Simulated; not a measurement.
# The cost of calculations on CH3F2NSi

CH3F2NSi has 8 atoms, and is taken here with a charge of −1 and with spin multiplicity 2. A run at the BHLYP/def2-mTZVPP level (133 basis functions) took 20 s, on 2 threads of an Arm Neoverse V1.

Neighbour distances include: Si–F 1.60 Å, Si–N 1.71 Å, C–F 1.33 Å, C–N 1.23 Å. Single point with forces, run with an electronic-structure code. Settings: ANO-RCC-VTZP (196 functions); unrestricted; density fitting. wPBEh took 1.8 min on 2 threads of an Arm Neoverse V1. Result: energy −584.48554 hartree.

Another geometry was used too. Neighbour distances include: Si–F 1.31 Å, Si–N 1.61 Å, C–F 0.87 Å, C–N 1.41 Å. The geometry need not be a minimum. Single point, computed with an electronic-structure code. Settings: def2-mTZVPP (133 functions); unrestricted. BHLYP took 20 s on 2 threads of an Arm Neoverse V1. Result: energy −583.11620 hartree.

The BHLYP/def2-mTZVPP run was launched with `dft run in.yaml --threads 2 --pin off --events-out ev --progress --plain --max-ram 4352MiB`.

Times are wall-clock times, each measured once on a shared host, where other jobs can slow it. The times of the program are those of a development build of December 2026. Unless noted, its times include a search for a lower state from other starts. The results hold for the settings shown, and need not be converged.
